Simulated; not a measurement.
# The cost of calculations on C2H3AlF2Zn

C2H3AlF2Zn has 9 atoms, and is taken here as neutral and with spin multiplicity 1. A run at the r²SCAN-D4/def2-SVP level (120 basis functions) finished in 2.8 s, on 2 threads of an Arm Neoverse V1. Every run below took under ten seconds.

Neighbour distances include: Zn–C 2.15 Å, Al–F 1.66 Å, Al–C 2.19 Å, C–C 1.25 Å. Single points, computed with an electronic-structure code. Hardware for each run: 2 threads of an Arm Neoverse V1.
- r²SCAN-D4 (def2-SVP, 120 functions; no search from other starts): 2.8 s; energy −2298.85221 hartree
- HF (STO-3G, 50 functions): 1.3 s; energy −2268.81909 hartree

No cost ratio is given, since the runs differ in settings.

The r²SCAN-D4/def2-SVP run was launched with `dft run input.yaml --threads 2 --pin off --max-ram 4350MiB --events-out events.jsonl --progress --plain --runs-dir runs`.

Times are wall-clock times, each measured once on a shared host, where other jobs can slow it. The times of the program are those of a development build of December 2026. Unless noted, its times include a search for a lower state from other starts. The results hold for the settings shown, and need not be converged.
